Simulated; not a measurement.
# The cost of calculations on C3H7BSSi

C3H7BSSi has 13 atoms, and is taken here as neutral and with spin multiplicity 1. A run at the CCSD(T)/def2-TZVPP level (306 basis functions) needed 9.4 min, on 4 threads of an Intel Xeon Platinum 8259CL (Cascade Lake). Every run below took under ten minutes.

Neighbour distances include: C–S 1.63 Å, B–S 2.01 Å, Si–C 1.88 Å, B–Si 2.02 Å. Single points, computed with an electronic-structure code. Hardware for each run: 4 threads of an Intel Xeon Platinum 8259CL (Cascade Lake).

| Method | Basis | Energy (hartree) | Correlation energy (hartree) | HOMO–LUMO gap (eV) | Dipole (D) | Wall time | Notes |
| --- | --- | --- | --- | --- | --- | --- | --- |
| PBE-D4 | def2-TZVPP (306 functions) | −830.55671 | – | 3.39 | 1.75 | 4.6 s | also forces |
| r²SCAN-D4 | def2-TZVPP (306 functions) | −830.92790 | – | 3.74 | 1.79 | 7.0 s | also forces |
| B3LYP-D4 | def2-TZVPP (306 functions) | −831.13036 | – | 4.99 | 1.79 | 9.0 s | also forces |
| PBE0-D4 | def2-TZVPP (306 functions) | −830.63380 | – | 5.42 | – | 6.0 s |  |
| ωB97X-V | def2-TZVPP (306 functions) | −830.91690 | – | 9.82 | – | 13 s |  |
| B2PLYP | def2-TZVPP (306 functions) | −830.68019 | – | – | – | 12 s | 14 frozen orbitals |
| MP2 | def2-QZVPP (578 functions) | −829.80337 | −0.96907 | – | – | 47 s | 14 frozen orbitals |
| CCSD(T) | def2-TZVPP (306 functions) | −829.81366 | −1.00559 | – | – | 9.4 min | 14 frozen orbitals |

With matching settings and hardware, r²SCAN-D4/def2-TZVPP took about 1.5 times as long as PBE-D4/def2-TZVPP, and B3LYP-D4/def2-TZVPP about 2.0 times. No ratio to PBE-D4/def2-TZVPP is drawn for the other higher levels, since the runs differ in settings.

The CCSD(T)/def2-TZVPP run was launched with `dft run in.yaml --threads 4 --pin off --events-out ev --progress --plain --max-ram 10444MiB`.

Times are wall-clock times, each measured once on a shared host, where other jobs can slow it. The program was a development build of December 2026, and later builds may differ in speed. Unless noted, its times include a search for a lower state from other starts. The results hold for the settings shown, and need not be converged.
